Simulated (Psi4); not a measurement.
# What revPBE and B3LYP cost for SiN2H4

SiN2H4 (SMILES N[Si]N) has 7 atoms, and is taken here as neutral and with spin multiplicity 3, which need not be its ground state. A run at the B3LYP/aug-cc-pVDZ level (109 basis functions) finished in 35 s in Psi4, on 1 thread of an AMD EPYC 9R45 (Zen 5).

Neighbour distances: Si–N 1.72 Å, N–H 1.00 to 1.01 Å. Single points, run with Psi4 1.11.
- revPBE (aug-cc-pVDZ, 109 functions; unrestricted): 29 s on 1 thread of an Intel Xeon 6975P-C (Granite Rapids); energy −401.23515 hartree, dipole 1.49 D
- r²SCAN (aug-cc-pVDZ, 109 functions; unrestricted): 57 s on 1 thread of an Intel Xeon 6975P-C (Granite Rapids); energy −401.24378 hartree, dipole 1.39 D
- HF (cc-pVDZ-F12, 135 functions; restricted open-shell; density fitting): 2.7 s on 1 thread of an AMD EPYC 7B13 (Zen 3); energy −400.16056 hartree, dipole 0.98 D
- B3LYP (aug-cc-pVDZ, 109 functions; unrestricted; also forces): 35 s on 1 thread of an AMD EPYC 9R45 (Zen 5); energy −401.34612 hartree, dipole 1.32 D
- PBE0 (aug-cc-pVDZ, 109 functions; unrestricted; also forces): 35 s on 1 thread of an AMD EPYC 9R45 (Zen 5); energy −401.08048 hartree, dipole 1.37 D

No ratio to revPBE/aug-cc-pVDZ is drawn for r²SCAN/aug-cc-pVDZ, B3LYP/aug-cc-pVDZ or PBE0/aug-cc-pVDZ, since the runs differ in hardware or settings.

The B3LYP/aug-cc-pVDZ run was launched with `python calc.py`.

Each time is the wall time of a single run on a shared host, where other jobs can slow it. The results hold for the settings shown, and need not be converged.
